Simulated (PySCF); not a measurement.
# How long does PBE0 take for C5H7N?

C5H7N (SMILES C=CC(=C)N=C) has 13 atoms, and is taken here as neutral and with spin multiplicity 1. An NMR calculation at the PBE0/pcSseg-1 level (137 basis functions) finished in 11 s in PySCF, on 1 thread of an Arm Neoverse V1. Every run below took under five minutes.

Neighbour distances: C–N 1.26 to 1.40 Å, C–C 1.34 to 1.47 Å, C–H 1.09 to 1.11 Å. NMR calculations, run with PySCF 2.14.0 (with in-house routines). Settings: density fitting. Each run used 1 thread of an Arm Neoverse V1.
- PBE0 (pcSseg-1, 137 functions; also field gradients): 11 s; mean C shielding 45.7 ppm, mean H shielding 25.39 ppm, HOMO–LUMO gap 5.50 eV
- ωB97X-D (pcSseg-2, 314 functions): 61 s; mean C shielding 40.8 ppm, mean H shielding 25.37 ppm, HOMO–LUMO gap 8.96 eV

No cost ratio is given, since the runs differ in settings.

Times are wall-clock times, each measured once on a host shared with other jobs, which makes it rough. Results belong to these settings; their convergence is not shown here.
